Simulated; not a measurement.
# C3H5Cl at 2 levels of theory: results, times and hardware

C3H5Cl has 9 atoms, and is taken here with a charge of +1 and with spin multiplicity 2. A run at the r²SCAN-D4/def2-SVP level (85 basis functions) took 7.2 s, on 2 threads of an AMD EPYC (Zen 3). Every run below took under ten seconds.

Neighbour distances: C–C 1.29 to 1.31 Å, Cl–H 1.29 Å, C–H 1.08 to 1.11 Å. No bond of normal length joins C3H4 and HCl, which come within 2.11 Å. Single points, run with an electronic-structure code. Settings: unrestricted. Each one ran with 2 threads of an AMD EPYC (Zen 3).
- r²SCAN-D4 (def2-SVP, 85 functions; no search from other starts): 7.2 s; energy −576.78137 hartree
- HF (STO-3G, 29 functions): 1.2 s; energy −569.30588 hartree

No ratio is drawn from the two times, since the runs differ in settings.

The r²SCAN-D4/def2-SVP run was launched with `dft run input.yaml --threads 2 --pin off --max-ram 4350MiB --events-out events.jsonl --progress --plain --runs-dir runs`.

Times are wall-clock times, each measured once on a host shared with other jobs, which makes it rough. The times of the program are those of a development build of December 2026. Unless noted, its times include a search for a lower state from other starts. The results hold for the settings shown, and need not be converged.
